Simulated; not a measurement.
# How long does CCSD(T) take for C4H2B?

C4H2B (SMILES [C-]#CBC#C) has 7 atoms, and is taken here with a charge of −1 and with spin multiplicity 1. A run at the CCSD(T)/def2-SVPD level (116 basis functions) needed 10 s, on 2 threads of an Arm Neoverse V1. Every run below took under a minute.

Neighbour distances: C–C 1.22 to 1.26 Å, B–C 1.47 to 1.55 Å, C–H 1.07 Å, B–H 1.22 Å. Single points, computed with an electronic-structure code. Each run used 2 threads of an Arm Neoverse V1.
- PBE0 (def2-TZVPD, 203 functions; also forces): 4.5 s; energy −178.18641 hartree, HOMO–LUMO gap 4.13 eV
- MP2 (def2-TZVPPD, 219 functions; 5 frozen orbitals): 4.8 s; energy −177.95239 hartree, correlation energy −0.69558 hartree
- CCSD(T) (def2-SVPD, 116 functions; 5 frozen orbitals): 10 s; energy −177.72061 hartree, correlation energy −0.66098 hartree

No ratio to PBE0/def2-TZVPD is drawn for MP2/def2-TZVPPD or CCSD(T)/def2-SVPD, since the runs differ in settings.

Another geometry was used too. Neighbour distances: C–C 1.21 to 1.26 Å, B–C 1.47 to 1.53 Å, C–H 1.06 Å, B–H 1.21 Å. Single point, computed with an electronic-structure code. Settings: def2-SVPD (116 functions); no search from other starts. r²SCAN-D4 took 1.7 s on 2 threads of an Arm Neoverse V1. Result: energy −178.11152 hartree.

The CCSD(T)/def2-SVPD run was launched with `dft run input.yaml --threads 2 --pin off --max-ram 4350MiB --events-out events.jsonl --progress --plain --runs-dir runs`.

Each time is the wall time of a single run on a host shared with other jobs, which makes it rough. The program was a development build of December 2026, and later builds may differ in speed. Unless noted, its times include a search for a lower state from other starts. Results belong to these settings; their convergence is not shown here.
